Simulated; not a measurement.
# How long does r²SCAN take for RuAl6?

The system is a crystal of composition RuAl6. A relaxation of cell and atoms at the r²SCAN level (14 atoms, 8×8×4 k mesh) needed 67 s, on 4 threads of a virtual AMD Turin (Zen 5).

Starting cell: 14 atoms, space group Cmcm, edges of 4.954, 4.954 and 8.913 Å, angles of 90°, 90° and 82.3°, 15.48 Å³ per atom. Relaxations of cell and atoms, run with an electronic-structure code. Settings: an 8×8×4 k mesh; no spin polarisation.

| Method | Basis | Relaxed volume (Å³/atom) | Gap (eV) | Wall time | Hardware |
| --- | --- | --- | --- | --- | --- |
| LDA | PAW, 420 eV | 15.20 | none | 1.8 min | 4 threads, Intel Xeon at 2.5 GHz (Skylake/Cascade Lake) |
| PBE | PAW, 420 eV | 15.89 | none | 2.6 min | 4 threads, Intel Xeon at 2.5 GHz (Skylake/Cascade Lake) |
| r²SCAN | PAW, 500 eV | 15.52 | none | 67 s | 4 threads, virtual AMD Turin (Zen 5) |

No ratio to PBE is drawn for r²SCAN, since the runs differ in hardware and settings.

The r²SCAN run was launched with `dft run input.yaml --threads 4 --pin off --max-ram 10240MiB --backend cpu --events-out ev --progress --plain --runs-dir out`.

Each time is the wall time of a single run on a host shared with other jobs, which makes it rough. The times of the program are those of a development build of December 2026. Results belong to these settings; their convergence is not shown here.
